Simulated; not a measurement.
# How long does CCSD(T) take for C2H10Si2?

C2H10Si2 (SMILES C[SiH](C)[SiH3]) has 14 atoms, and is taken here as neutral and with spin multiplicity 1. A run at the CCSD(T)/def2-TZVPP level (286 basis functions) took 71 s, on 4 threads of an Intel Xeon Platinum 8581C (Emerald Rapids). Every run below took under five minutes.

Neighbour distances: Si–Si 2.34 Å, Si–C 1.88 Å, Si–H 1.49 Å, C–H 1.09 Å. Single points, computed with an electronic-structure code. Each one ran with 4 threads of an Intel Xeon Platinum 8581C (Emerald Rapids).

| Method | Basis | Energy (hartree) | Correlation energy (hartree) | HOMO–LUMO gap (eV) | Dipole (D) | Wall time | Notes |
| --- | --- | --- | --- | --- | --- | --- | --- |
| LDA | def2-TZVPP (286 functions) | −658.13724 | – | 6.10 | – | 0.95 s |  |
| revPBE-D4 | def2-TZVPP (286 functions) | −661.15904 | – | 6.26 | – | 1.4 s |  |
| B97M-V | def2-TZVPP (286 functions) | −661.13379 | – | 6.60 | – | 4.3 s |  |
| r²SCAN-D4 | def2-TZVPP (286 functions) | −661.17191 | – | 6.80 | 1.20 | 2.5 s | also forces |
| HSE06-D4 | def2-TZVPP (286 functions) | −660.91659 | – | 7.37 | – | 2.3 s |  |
| PBE0-D4 | def2-TZVPP (286 functions) | −660.93646 | – | 8.13 | – | 2.1 s |  |
| ωB97X-V | def2-TZVPP (286 functions) | −661.16453 | – | 12.34 | – | 4.8 s |  |
| B2PLYP | def2-TZVPP (286 functions) | −660.94723 | – | – | – | 3.7 s | 12 frozen orbitals |
| MP2 | def2-QZVPP (554 functions) | −660.16912 | −0.65863 | – | – | 17 s | 12 frozen orbitals |
| RPA@PBE | def2-TZVPP (286 functions) | −660.57664 | −1.13952 | – | – | 3.2 s | 12 frozen orbitals |
| CCSD(T) | def2-TZVPP (286 functions) | −660.19953 | −0.71088 | – | – | 71 s | 12 frozen orbitals |

At the same numerical settings on the same kind of machine, B2PLYP/def2-TZVPP took about 2.6 times as long as revPBE-D4/def2-TZVPP, RPA@PBE/def2-TZVPP about 2.3 times and CCSD(T)/def2-TZVPP about 50 times. No ratio to revPBE-D4/def2-TZVPP is drawn for r²SCAN-D4/def2-TZVPP or MP2/def2-QZVPP, since the runs differ in settings.

The CCSD(T)/def2-TZVPP run was launched with `dft run in.yaml --threads 4 --pin off --events-out ev --progress --plain --max-ram 10444MiB`.

Each time is the wall time of a single run on a host shared with other jobs, which makes it rough. The program was a development build of December 2026, and later builds may differ in speed. Unless noted, its times include a search for a lower state from other starts. Results belong to these settings; their convergence is not shown here.
